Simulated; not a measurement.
AlSi2SbH: results and run times by method

AlSi2SbH (SMILES [Si+]1=[Sb]2=[Si+][AlH-]12) has 5 atoms, and is taken here with a charge of +1 and with spin multiplicity 1. A run at the r²SCAN-D4/def2-SVP level (85 basis functions) took 1.6 s, on 1 thread of an Intel Xeon 6975P-C (Granite Rapids).

Neighbour distances: Si–Sb 2.56 to 2.92 Å, Al–Sb 2.74 Å, Al–Si 2.40 to 2.53 Å, Al–H 1.58 Å. Single points, run with an electronic-structure code. Hardware for each run: 1 thread of an Intel Xeon 6975P-C (Granite Rapids).

Method     Basis                    Energy (hartree)  HOMO–LUMO gap (eV)  Wall time  Notes
r²SCAN-D4  def2-SVP (85 functions)  −1061.67591       0.88                1.6 s      no search from other starts; core potential
HF         STO-3G (55 functions)    −7061.90295       –                   1.2 s

No cost ratio is given, since the runs differ in settings.

The r²SCAN-D4/def2-SVP run was launched with:
    dft run input.yaml --threads 1 --pin off --max-ram 2610MiB --events-out events.jsonl --progress --plain --runs-dir runs

Each time is the wall time of a single run on a shared host, where other jobs can slow it. The program was a development build of December 2026, and later builds may differ in speed. Unless noted, its times include a search for a lower state from other starts. The results hold for the settings shown, and need not be converged.
